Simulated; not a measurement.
# BSnSiH6: results and run times by method

BSnSiH6 has 9 atoms, and is taken here as neutral and with spin multiplicity 2. A run at the r²SCAN-D4/def2-SVP level (88 basis functions) needed 3.9 s, on 2 threads of an Arm Neoverse V2. Every run below took under ten seconds.

Neighbour distances include: Sn–Si 2.52 Å, B–Sn 2.73 Å, Sn–H 1.81 Å, Si–H 1.48 Å. Single points, run with an electronic-structure code. Settings: unrestricted. Each run used 2 threads of an Arm Neoverse V2.
- r²SCAN-D4 (def2-SVP, 88 functions; no search from other starts; core potential): 3.9 s; energy −532.04674 hartree
- HF (STO-3G, 47 functions): 2.0 s; energy −6276.61656 hartree

No ratio is drawn from the two times, since the runs differ in settings.

The r²SCAN-D4/def2-SVP run was launched with `dft run input.yaml --threads 2 --pin off --max-ram 4350MiB --events-out events.jsonl --progress --plain --runs-dir runs`.

Times are wall-clock times, each measured once on a host shared with other jobs, which makes it rough. The times of the program are those of a development build of December 2026. Unless noted, its times include a search for a lower state from other starts. Results belong to these settings; their convergence is not shown here.
